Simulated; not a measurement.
# Timings for Ge9Si7: PBEsol and HSE06

The system is a periodic cell of composition Ge9Si7. A run at the HSE06 level (64 atoms, 1×1×1 k mesh) needed 29 s, on one NVIDIA GB300 GPU and 8 threads of an Arm Neoverse V2. Every run below took under a minute.

Cell: 64 atoms, space group P1, edges of 11.117 Å, angles of 90°, 21.47 Å³ per atom. Single point with forces, populations and analysis of states, computed with an electronic-structure code. Settings: plane waves to 420 eV with PAW; a 1×1×1 k mesh; no spin polarisation. HSE06 took 29 s on one NVIDIA GB300 GPU and 8 threads of an Arm Neoverse V2. Result: gap 1.16 eV, largest force 0.108 eV/Å.

Starting cell: 64 atoms, space group P1, edges of 11.138 Å, angles of 90°, 21.59 Å³ per atom. Relaxation of the atoms and part of the cell, computed with an electronic-structure code. Further output: populations. Settings: plane waves to 420 eV with PAW; a 1×1×1 shifted k mesh; no spin polarisation; symmetry off. PBEsol took 6.4 s on one NVIDIA GB300 GPU and 8 threads of an Arm Neoverse V2. Result: relaxed volume 21.47 Å³/atom, gap 1.00 eV.

The HSE06 run was launched with `dft run in.yaml --threads 8 --pin off --max-ram 118750MiB --runs-dir r --events-out ev --progress --plain --backend cuda --devices 0,`.

Each time is the wall time of a single run on a host shared with other jobs, which makes it rough. Other jobs may have used the GPU too. The times of the program are those of a development build of December 2026. Gaps are read on the k mesh, which can miss the band edges. Results belong to these settings; their convergence is not shown here.
